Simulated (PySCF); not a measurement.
# C8H7N3O3 at 3 levels of theory: results, times and hardware

C8H7N3O3 (SMILES O=[N+]([O-])c1ccc2c(cnn2CO)c1) has 21 atoms, and is taken here as neutral and with spin multiplicity 1. An NMR calculation at the B3LYP/pcSseg-1 level (273 basis functions) finished in 96 s in PySCF, on 1 thread of an Intel Xeon Platinum 8259CL (Cascade Lake). Every run below took under five minutes.

Neighbour distances include: N–O 1.21 Å, N–N 1.35 Å, C–O 1.39 Å, C–N 1.30 to 1.44 Å. NMR calculations, computed with PySCF 2.14.0 (with in-house routines). Settings: pcSseg-1 (273 functions); density fitting. Each run used 1 thread of an Intel Xeon Platinum 8259CL (Cascade Lake).

| Method | Mean C shielding (ppm) | Mean H shielding (ppm) | HOMO–LUMO gap (eV) | Wall time |
| --- | --- | --- | --- | --- |
| PBE | 58.2 | 24.80 | 3.08 | 3.0 min |
| B3LYP | 54.5 | 24.95 | 4.49 | 96 s |
| PBE0 | 60.5 | 24.75 | 4.89 | 1.7 min |

At the same numerical settings on the same kind of machine, PBE0 took about 0.59 times as long as PBE. A ratio under one can come from fewer iterations or a quieter host.

Each time is the wall time of a single run on a shared host, where other jobs can slow it. The results hold for the settings shown, and need not be converged.
